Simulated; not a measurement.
# CuSn5: results and run times by method

CuSn5 has 6 atoms, and is taken here with a charge of +1 and with spin multiplicity 1. A run at the PBE0-D4/def2-TZVP level (295 basis functions) needed 22 s, on 4 threads of an Arm Neoverse V1. Every run below took under a minute.

Neighbour distances: Sn–Sn 2.83 to 3.20 Å, Cu–Sn 2.53 to 2.66 Å. Single points, run with an electronic-structure code. Settings: def2-TZVP (295 functions); no search from other starts; core potential. Hardware for each run: 4 threads of an Arm Neoverse V1.

| Method | Energy (hartree) | HOMO–LUMO gap (eV) | Wall time | Notes |
| --- | --- | --- | --- | --- |
| PBE-D4 | −2711.81525 | 0.30 | 6.5 s | started from an earlier run |
| r²SCAN-D4 | −2712.41659 | 0.39 | 15 s | started from an earlier run |
| PBE0-D4 | −2711.81810 | 1.45 | 22 s |  |

No ratio to PBE-D4 is drawn for r²SCAN-D4 or PBE0-D4, because of different settings or a start from an earlier run.

The PBE0-D4 run was launched with `dft run in.yaml --threads 4 --pin off --events-out ev --progress --plain --max-ram 6963MiB`.

Each time is the wall time of a single run on a shared host, where other jobs can slow it. The program was a development build of December 2026, and later builds may differ in speed. Results belong to these settings; their convergence is not shown here.
